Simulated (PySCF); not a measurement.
# Timings for C4H7ClO2: LC-ωPBE and PBE0

C4H7ClO2 (SMILES CC(CCl)C(=O)O) has 14 atoms, and is taken here as neutral and with spin multiplicity 1. An NMR calculation at the PBE0/pcSseg-1 level (161 basis functions) needed 19 s in PySCF, on 1 thread of an Arm Neoverse V1. Every run below took under a minute.

Neighbour distances include: C–Cl 1.78 Å, C–O 1.20 to 1.34 Å, C–C 1.52 to 1.53 Å, O–H 0.97 Å. NMR calculations with field gradients, run with PySCF 2.14.0 (with in-house routines). Settings: density fitting. Each run used 1 thread of an Arm Neoverse V1.

| Method | Basis | Mean C shielding (ppm) | Mean H shielding (ppm) | HOMO–LUMO gap (eV) | Wall time | Notes |
| --- | --- | --- | --- | --- | --- | --- |
| LC-ωPBE | 3-21G (81 functions) | 149.4 | 30.27 | 13.65 | 9.8 s | continuum solvent, tetrahydrofuran |
| PBE0 | pcSseg-1 (161 functions) | 113.2 | 28.79 | 8.28 | 19 s |  |

No cost ratio is given, since the runs differ in settings.

Times are wall-clock times, each measured once on a host shared with other jobs, which makes it rough. Results belong to these settings; their convergence is not shown here.
